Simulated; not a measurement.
The cost of calculations on NaSi18N24

The system is a supercell of composition NaSi18N24 with a charge of −1 per cell. A run at the HSE06 level (43 atoms, 1×1×1 shifted k mesh) took 5.2 s, on one NVIDIA GB200 GPU and 8 threads of an Arm Neoverse V2. Every run below took under ten seconds.

Cell: 43 atoms, edges of 7.625, 7.625 and 8.731 Å, angles of 90°, 90° and 120°, 10.22 Å³ per atom. Single point with forces, populations and analysis of states, run with an electronic-structure code. Settings: plane waves to 420 eV with PAW; a 1×1×1 shifted k mesh; no spin polarisation; symmetry off. HSE06 took 5.2 s on one NVIDIA GB200 GPU and 8 threads of an Arm Neoverse V2. Result: gap 3.54 eV, largest force 0.226 eV/Å.

Starting cell: 43 atoms, edges of 7.625, 7.625 and 8.731 Å, angles of 90°, 90° and 120°, 10.22 Å³ per atom. Its atoms' positions may differ from those above. Relaxation of the atoms, computed with an electronic-structure code. Further output: populations. Settings: plane waves to 420 eV with PAW; a 1×1×1 shifted k mesh; no spin polarisation; symmetry off. PBEsol took 7.8 s on one NVIDIA GB200 GPU and 8 threads of an Arm Neoverse V2. Result: gap 2.36 eV.

The HSE06 run was launched with:
    dft run in.yaml --threads 8 --pin off --max-ram 118750MiB --runs-dir r --events-out ev --progress --plain --backend cuda --devices 0, --max-vram 170GiB

Times are wall-clock times, each measured once on a host shared with other jobs, which makes it rough. Other jobs may have used the GPU too. The program was a development build of December 2026, and later builds may differ in speed. Gaps lie between the cell's highest filled and lowest empty level on the k mesh. The 1×1×1 mesh is coarse, and a denser one would cost more. The results hold for the settings shown, and need not be converged.
